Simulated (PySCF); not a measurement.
# CH5B2ClF: results and run times by method

CH5B2ClF (SMILES BC[BH-](F)Cl) has 10 atoms, and is taken here with a charge of −1 and with spin multiplicity 1. A run at the ωB97X-D3(BJ)/ma-def2-TZVP level (211 basis functions) finished in 6.3 s in PySCF, on 1 thread of an Arm Neoverse V2.

Neighbour distances include: B–Cl 1.97 Å, B–F 1.41 Å, B–C 1.52 to 1.67 Å, C–H 1.10 Å. Single points, computed with PySCF 2.14.0 (with in-house routines). Settings: density fitting. Hardware for each run: 1 thread of an Arm Neoverse V2.
- HSE06 (def2-SV(P), 84 functions): 3.9 s; energy −650.36218 hartree, HOMO–LUMO gap 4.94 eV
- ωB97X-D3(BJ) (ma-def2-TZVP, 211 functions; continuum solvent, methanol): 6.3 s; energy −651.25857 hartree, HOMO–LUMO gap 10.39 eV

No cost ratio is given, since the runs differ in settings.

Times are wall-clock times, each measured once on a shared host, where other jobs can slow it. Results belong to these settings; their convergence is not shown here.
